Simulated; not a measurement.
# WNH2O2Cl at 2 levels of theory: results, times and hardware

WNH2O2Cl has 7 atoms, and is taken here as neutral and with spin multiplicity 3, which need not be its ground state. A run at the CCSD(T)/def2-SVP level (102 basis functions) needed 42 s, on 2 threads of an Intel Xeon Platinum 8488C (Sapphire Rapids). Every run below took under a minute.

Neighbour distances include: W–Cl 2.29 Å, W–O 1.91 Å, W–N 1.91 Å, O–O 1.45 Å. Single points, computed with an electronic-structure code. Settings: unrestricted; core potential. Each one ran with 2 threads of an Intel Xeon Platinum 8488C (Sapphire Rapids).
- MP2 (def2-TZVPP, 219 functions; 8 frozen orbitals): 19 s; energy −732.65641 hartree, correlation energy −1.30559 hartree
- CCSD(T) (def2-SVP, 102 functions; 8 frozen orbitals): 42 s; energy −731.92035 hartree, correlation energy −1.01718 hartree

No ratio is drawn from the two times, since the runs differ in settings.

The CCSD(T)/def2-SVP run was launched with `dft run input.yaml --threads 2 --pin off --max-ram 5220MiB --events-out events.jsonl --progress --plain --runs-dir runs`.

Each time is the wall time of a single run on a shared host, where other jobs can slow it. The program was a development build of December 2026, and later builds may differ in speed. Unless noted, its times include a search for a lower state from other starts. The results hold for the settings shown, and need not be converged.
